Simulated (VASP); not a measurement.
# Nb4Al2F at 2 levels of theory: results, times and hardware

The system is a crystal of composition Nb4Al2F. A run at the r²SCAN level (7 atoms, 8×8×6 k mesh) needed 38 min in VASP, with 1 MPI rank on an Intel Xeon.

Cell: 7 atoms, space group P2/m, edges of 4.580, 3.570 and 7.365 Å, angles of 90°, 105.2° and 90°, 16.61 Å³ per atom. Single points with forces and stress, run with VASP 6.6.1. Settings: an 8×8×6 k mesh; no spin polarisation. Each run used 1 MPI rank on an Intel Xeon.

| Method | Basis | Gap (eV) | Pressure (GPa) | Largest force (eV/Å) | Wall time | Notes |
| --- | --- | --- | --- | --- | --- | --- |
| PBE | PAW (Al, F, Nb_sv), 600 eV | none | −0.2 | 0.008 | 12 min | also fields on a grid |
| r²SCAN | PAW (Al, F, Nb_sv), 660 eV | none | −2.2 | 0.083 | 38 min |  |

No ratio is drawn from the two times, since the runs differ in settings. The time of r²SCAN includes a first step with PBE, which took 9.8 min.

Each step of the r²SCAN run was launched with `mpirun -np 1 vasp_std > vasp.out`.

Times are wall-clock times, each measured once on a shared host, where other jobs can slow it. Results belong to these settings; their convergence is not shown here.
